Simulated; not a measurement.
# What HF and r²SCAN cost for C2H3SbSi

C2H3SbSi (SMILES [SiH2]=C=[C]=[SbH]) has 7 atoms, and is taken here as neutral and with spin multiplicity 1. A run at the r²SCAN-D4/def2-SVP level (87 basis functions) finished in 2.9 s, on 1 thread of an Intel Xeon Platinum 8259CL (Cascade Lake).

Neighbour distances include: C–Sb 2.00 Å, Si–C 1.77 Å, C–C 1.24 Å, Sb–H 1.72 Å. Single points, computed with an electronic-structure code. Hardware for each run: 1 thread of an Intel Xeon Platinum 8259CL (Cascade Lake).
- r²SCAN-D4 (def2-SVP, 87 functions; no search from other starts; core potential): 2.9 s; energy −607.49773 hartree, HOMO–LUMO gap 1.43 eV
- HF (STO-3G, 49 functions): 0.99 s; energy −6613.33129 hartree

No cost ratio is given, since the runs differ in settings.

The r²SCAN-D4/def2-SVP run was launched with `dft run input.yaml --threads 1 --pin off --max-ram 2610MiB --events-out events.jsonl --progress --plain --runs-dir runs`.

Times are wall-clock times, each measured once on a shared host, where other jobs can slow it. The times of the program are those of a development build of December 2026. Unless noted, its times include a search for a lower state from other starts. The results hold for the settings shown, and need not be converged.
